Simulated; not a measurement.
The cost of calculations on Ga12N12H32

Ga12N12H32 has 56 atoms, and is taken here with a charge of +1 and with spin multiplicity 2. A run at the PBE0-D4/def2-TZVP level (1140 basis functions) finished in 40 s, on one NVIDIA H100 GPU and 11 threads of an AMD EPYC 7R13 (Zen 3).

Neighbour distances: Ga–N 1.92 to 2.05 Å, Ga–H 1.57 to 1.61 Å, N–H 1.03 to 1.04 Å. Single points, computed with an electronic-structure code. Settings: def2-TZVP (1140 functions); unrestricted; no search from other starts; density fitting. Each run used one NVIDIA H100 GPU and 11 threads of an AMD EPYC 7R13 (Zen 3).

Method        Energy (hartree)  Wall time  Notes
PBE-D4        −23771.06431      19 s       started from an earlier run
CAM-B3LYP-D4  −23776.50324      53 s       started from an earlier run
PBE0-D4       −23771.57321      40 s

No ratio to PBE-D4 is drawn for CAM-B3LYP-D4 or PBE0-D4, because of different settings or a start from an earlier run.

The PBE0-D4 run was launched with:
    dft run in.yaml --threads 11 --pin off --events-out ev --progress --plain --max-ram 174080MiB --backend cuda --devices 0, --max-vram 75GiB

Times are wall-clock times, each measured once on a shared host, where other jobs can slow it. The program was a development build of December 2026, and later builds may differ in speed. Results belong to these settings; their convergence is not shown here.
